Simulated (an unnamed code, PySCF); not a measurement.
# C5H10N2 at 3 levels of theory: results, times and hardware

C5H10N2 (SMILES C=NN=C(C)CC) has 17 atoms, and is taken here as neutral and with spin multiplicity 1. A TDDFT calculation at the PBE0/def2-SVPD level (220 basis functions) needed 41 s in PySCF, on 1 thread of an Arm Neoverse V1.

Neighbour distances: N–N 1.29 Å, C–N 1.26 Å, C–C 1.50 to 1.53 Å, C–H 1.08 to 1.09 Å. TDDFT calculations with polarisability, run with PySCF 2.14.0 (with in-house routines). Settings: def2-SVPD (220 functions); density fitting. Each run used 1 thread of an Arm Neoverse V1.
- B97-D (6 singlets and 2 triplets; Tamm–Dancoff): 40 s; lowest singlet excitation 4.59 eV, HOMO–LUMO gap 4.28 eV
- PBE0 (6 singlets and 2 triplets; also fields on a grid): 41 s; lowest singlet excitation 4.72 eV, HOMO–LUMO gap 6.45 eV

No cost ratio is given, since the runs differ in settings.

Another geometry was used too. Neighbour distances: N–N 1.29 Å, C–N 1.26 Å, C–C 1.50 to 1.52 Å, C–H 1.08 to 1.09 Å. Single point, computed with the unnamed code. Settings: def2-SVP (148 functions); no search from other starts. r²SCAN-D4 result: energy −305.58704 hartree.

The r²SCAN-D4/def2-SVP run was launched with `dft run input.yaml --threads 4 --pin off --max-ram 7830MiB --events-out events.jsonl --progress --plain --runs-dir runs`.

Times are wall-clock times, each measured once on a host shared with other jobs, which makes it rough. The unnamed code was a development build of December 2026. The results hold for the settings shown, and need not be converged.
